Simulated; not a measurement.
# Timings for C5H7BO: r²SCAN, CCSD(T) and more

C5H7BO (SMILES BC1=C(O)C=CC1) has 14 atoms, and is taken here as neutral and with spin multiplicity 1. A run at the CCSD(T)/def2-SVP level (133 basis functions) took 16 s, on 2 threads of an Intel Xeon 6975P-C (Granite Rapids).

Neighbour distances include: C–O 1.34 Å, C–C 1.35 to 1.52 Å, B–C 1.51 Å, O–H 0.97 Å. Single points, computed with an electronic-structure code. Each run used 2 threads of an Intel Xeon 6975P-C (Granite Rapids).
- MP2 (def2-TZVPP, 315 functions; 7 frozen orbitals): 11 s; energy −294.16059 hartree, correlation energy −1.13158 hartree
- CCSD(T) (def2-SVP, 133 functions; 7 frozen orbitals): 16 s; energy −293.71166 hartree, correlation energy −1.01279 hartree

No ratio is drawn from the two times, since the runs differ in settings.

Another geometry was used too. Neighbour distances include: C–O 1.35 Å, C–C 1.34 to 1.51 Å, B–C 1.52 Å, O–H 0.96 Å. Single point, run with an electronic-structure code. Settings: def2-SVP (133 functions); no search from other starts. r²SCAN-D4 took 1.9 s on 2 threads of an Intel Xeon 6975P-C (Granite Rapids). Result: energy −294.38192 hartree, HOMO–LUMO gap 3.38 eV.

The CCSD(T)/def2-SVP run was launched with `dft run input.yaml --threads 2 --pin off --max-ram 5220MiB --events-out events.jsonl --progress --plain --runs-dir runs`.

Times are wall-clock times, each measured once on a shared host, where other jobs can slow it. The program was a development build of December 2026, and later builds may differ in speed. Unless noted, its times include a search for a lower state from other starts. The results hold for the settings shown, and need not be converged.
